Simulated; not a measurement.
# CH6BFO2 at 12 levels of theory: results, times and hardware

CH6BFO2 has 11 atoms, and is taken here as neutral and with spin multiplicity 1. A run at the CCSD(T)/def2-TZVPP level (239 basis functions) finished in 91 s, on 4 threads of an Intel Xeon Platinum 8259CL (Cascade Lake). Every run below took under five minutes.

Neighbour distances include: B–O 1.36 to 1.38 Å, B–C 1.56 Å, F–H 0.94 Å, O–H 0.96 Å. No bond of normal length joins CH5BO2 and HF, which come within 1.66 Å. The geometry need not be a minimum. Single points, run with an electronic-structure code. Hardware for each run: 4 threads of an Intel Xeon Platinum 8259CL (Cascade Lake).

| Method | Basis | Energy (hartree) | Correlation energy (hartree) | HOMO–LUMO gap (eV) | Wall time | Notes |
| --- | --- | --- | --- | --- | --- | --- |
| LDA | def2-TZVPP (239 functions) | −314.74592 | – | – | 1.0 s |  |
| PBE-D4 | def2-TZVPP (239 functions) | −316.78233 | – | – | 1.6 s |  |
| B97M-V | def2-TZVPP (239 functions) | −317.06151 | – | – | 6.0 s |  |
| r²SCAN-D4 | def2-TZVPP (239 functions) | −316.97729 | – | – | 3.1 s |  |
| HF | STO-3G (31 functions) | −311.06841 | – | – | 0.15 s |  |
| B3LYP-D4 | def2-TZVPP (239 functions) | −317.15628 | – | – | 2.0 s |  |
| PBE0-D4 | def2-TZVPP (239 functions) | −316.79670 | – | 10.11 | 2.0 s |  |
| ωB97M-V | def2-TZVPP (239 functions) | −317.02453 | – | – | 6.0 s |  |
| B2PLYP | def2-TZVPP (239 functions) | −316.92274 | – | – | 4.4 s | 5 frozen orbitals |
| MP2 | def2-QZVPP (465 functions) | −316.61707 | −1.11484 | – | 17 s | 5 frozen orbitals |
| RPA@PBE | def2-TZVPP (239 functions) | −317.04236 | −1.60706 | – | 4.6 s | 5 frozen orbitals |
| CCSD(T) | def2-TZVPP (239 functions) | −316.57807 | −1.09084 | – | 91 s | 5 frozen orbitals |

At the same numerical settings on the same kind of machine, B2PLYP/def2-TZVPP took about 2.8 times as long as PBE-D4/def2-TZVPP, RPA@PBE/def2-TZVPP about 2.9 times and CCSD(T)/def2-TZVPP about 58 times. No ratio to PBE-D4/def2-TZVPP is drawn for MP2/def2-QZVPP, since the runs differ in settings.

The CCSD(T)/def2-TZVPP run was launched with `dft run in.yaml --threads 4 --pin off --events-out ev --progress --plain --max-ram 9574MiB`.

Times are wall-clock times, each measured once on a shared host, where other jobs can slow it. The times of the program are those of a development build of December 2026. Unless noted, its times include a search for a lower state from other starts. The results hold for the settings shown, and need not be converged.
